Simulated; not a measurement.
# How long does HSE06 take for AgAl48O72?

The system is a supercell of composition AgAl48O72 with a charge of +1 per cell. A run at the HSE06 level (121 atoms, 1×1×1 shifted k mesh) took 38 s, on one NVIDIA H100 GPU and 4 threads of an AMD EPYC 7R13 (Zen 3).

Cell: 121 atoms, edges of 9.548, 9.548 and 13.014 Å, angles of 90°, 90° and 120°, 8.49 Å³ per atom. Single point with forces, populations and analysis of states, run with an electronic-structure code. Settings: plane waves to 420 eV with PAW; a 1×1×1 shifted k mesh; no spin polarisation; symmetry off. HSE06 took 38 s on one NVIDIA H100 GPU and 4 threads of an AMD EPYC 7R13 (Zen 3). Result: gap 6.52 eV, largest force 0.198 eV/Å.

Starting cell: 121 atoms, edges of 9.548, 9.548 and 13.014 Å, angles of 90°, 90° and 120°, 8.49 Å³ per atom. Its atoms' positions may differ from those above. Relaxation of the atoms, computed with an electronic-structure code. Further output: populations and fields on a grid. Settings: plane waves to 420 eV with PAW; a 1×1×1 shifted k mesh; no spin polarisation; symmetry off. PBEsol took 23 s on one NVIDIA H100 GPU and 4 threads of an AMD EPYC 7R13 (Zen 3). Result: gap 4.59 eV.

The HSE06 run was launched with `dft run in.yaml --threads 4 --pin off --max-ram 42750MiB --runs-dir r --events-out ev --progress --plain --backend cuda --devices 0, --max-vram 37GiB`.

Times are wall-clock times, each measured once on a shared host, where other jobs can slow it. Other jobs may have used the GPU too. The times of the program are those of a development build of December 2026. Gaps lie between the cell's highest filled and lowest empty level on the k mesh. The 1×1×1 mesh is coarse, and a denser one would cost more. Results belong to these settings; their convergence is not shown here.
